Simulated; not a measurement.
# What HF and r²SCAN cost for ZnNHSO

ZnNHSO has 5 atoms, and is taken here with a charge of +1 and with spin multiplicity 2. A run at the r²SCAN-D4/def2-SVP level (82 basis functions) needed 6.3 s, on 1 thread of an Arm Neoverse V1. Every run below took under a minute.

Neighbour distances: S–O 1.42 Å, N–S 1.51 Å, N–H 1.01 Å. No bond of normal length joins NHSO and Zn, which come within 24.45 Å. Single points, run with an electronic-structure code. Settings: unrestricted. Each one ran with 1 thread of an Arm Neoverse V1.
- r²SCAN-D4 (def2-SVP, 82 functions; no search from other starts): 6.3 s; energy −2307.18459 hartree
- HF (STO-3G, 38 functions): 39 s; energy −2278.37906 hartree

No ratio is drawn from the two times, since the runs differ in settings. ⟨S²⟩ of the unrestricted determinant reaches 2.63, against 0.75 for a pure spin state.

The r²SCAN-D4/def2-SVP run was launched with `dft run input.yaml --threads 1 --pin off --max-ram 2610MiB --events-out events.jsonl --progress --plain --runs-dir runs`.

Each time is the wall time of a single run on a shared host, where other jobs can slow it. The program was a development build of December 2026, and later builds may differ in speed. Unless noted, its times include a search for a lower state from other starts. The results hold for the settings shown, and need not be converged.
